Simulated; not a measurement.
# The cost of calculations on Ga32N31

The system is a supercell of composition Ga32N31 with a charge of +3 per cell. A run at the HSE06 level (63 atoms, 1×1×1 shifted k mesh) finished in 21 s, on one NVIDIA GB300 GPU and 8 threads of an Arm Neoverse V2. Every run below took under a minute.

Cell: 63 atoms, edges of 8.996 Å, angles of 90°, 11.56 Å³ per atom. Single point with forces, populations and analysis of states, computed with an electronic-structure code. Settings: plane waves to 420 eV with PAW; a 1×1×1 shifted k mesh; no spin polarisation; symmetry off. HSE06 took 21 s on one NVIDIA GB300 GPU and 8 threads of an Arm Neoverse V2. Result: gap 2.41 eV, largest force 0.197 eV/Å.

Starting cell: 63 atoms, edges of 8.996 Å, angles of 90°, 11.56 Å³ per atom. Its atoms' positions may differ from those above. Relaxation of the atoms, computed with an electronic-structure code. Further output: populations. Settings: plane waves to 420 eV with PAW; a 1×1×1 shifted k mesh; no spin polarisation; symmetry off. PBEsol took 6.7 s on one NVIDIA GB300 GPU and 8 threads of an Arm Neoverse V2. Result: gap 1.44 eV.

The HSE06 run was launched with `dft run in.yaml --threads 8 --pin off --max-ram 118750MiB --runs-dir r --events-out ev --progress --plain --backend cuda --devices 0,`.

Each time is the wall time of a single run on a shared host, where other jobs can slow it. Other jobs may have used the GPU too. The times of the program are those of a development build of December 2026. Gaps lie between the cell's highest filled and lowest empty level on the k mesh. The 1×1×1 mesh is coarse, and a denser one would cost more. Results belong to these settings; their convergence is not shown here.
